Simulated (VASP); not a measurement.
# CeSb: results and run times by method

The system is a crystal of composition CeSb. A run at the r²SCAN level (2 atoms, 8×8×8 k mesh) needed 17 min in VASP, with 1 MPI rank on an AMD EPYC (Zen 3).

Cell: 2 atoms, space group F-43m, edges of 5.084 Å, angles of 60°, 46.45 Å³ per atom. Single points, run with VASP 6.6.1. Settings: an 8×8×8 k mesh.

| Method | Basis | Gap (eV) | Pressure (GPa) | Net moment (μB) | Wall time | Hardware | Notes |
| --- | --- | --- | --- | --- | --- | --- | --- |
| PBE | PAW (Ce, Sb), 500 eV | none | −0.4 | – | 47 s | 1 MPI rank, Intel Xeon | no spin polarisation |
| r²SCAN | PAW (Ce, Sb), 800 eV | 0.86 | 0.0 | 1.00 | 17 min | 1 MPI rank, AMD EPYC (Zen 3) | spin-polarised; also populations |

No cost ratio is given, since the runs differ in hardware and settings. The time of r²SCAN includes a first step with PBE, which took 4.6 min.

Each step of the r²SCAN run was launched with `mpirun -np 1 vasp_std > vasp.out`.

Each time is the wall time of a single run on a shared host, where other jobs can slow it. Gaps are read on the k mesh, which can miss the band edges. Some runs may not have reached the lowest state. The results hold for the settings shown, and need not be converged.
